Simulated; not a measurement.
# SnO2: results and run times by method

The system is a periodic cell of composition SnO2. A run at the HSE06 level (48 atoms, 1×1×1 shifted k mesh) finished in 27 s, on one NVIDIA H100 GPU and 2 threads of an AMD EPYC 7R13 (Zen 3). Every run below took under a minute.

Cell: 48 atoms, space group P4_2/mnm, edges of 9.538, 9.538 and 6.424 Å, angles of 90°, 12.18 Å³ per atom. Single points with forces, populations and analysis of states, run with an electronic-structure code. Settings: a 1×1×1 shifted k mesh; no spin polarisation; symmetry off. Each one ran with one NVIDIA H100 GPU and 2 threads of an AMD EPYC 7R13 (Zen 3).

| Method | Basis | Gap (eV) | Largest force (eV/Å) | Wall time | Notes |
| --- | --- | --- | --- | --- | --- |
| PBEsol | PAW, 420 eV | 2.61 | 0.010 | 7.7 s | also stress |
| r²SCAN | PAW, 500 eV | 3.32 | 0.027 | 9.7 s |  |
| HSE06 | PAW, 420 eV | 4.47 | 0.049 | 27 s |  |

No ratio to PBEsol is drawn for r²SCAN or HSE06, since the runs differ in settings. From PBEsol to HSE06 the gap goes from 2.61 to 4.47 eV.

The HSE06 run was launched with `dft run in.yaml --threads 2 --pin off --max-ram 30400MiB --runs-dir r --events-out ev --progress --plain --backend cuda --devices 0, --max-vram 18GiB`.

Times are wall-clock times, each measured once on a host shared with other jobs, which makes it rough. Other jobs may have used the GPU too. The times of the program are those of a development build of December 2026. Gaps are read on the k mesh, which can miss the band edges. The 1×1×1 mesh is coarse, and a denser one would cost more. Results belong to these settings; their convergence is not shown here.
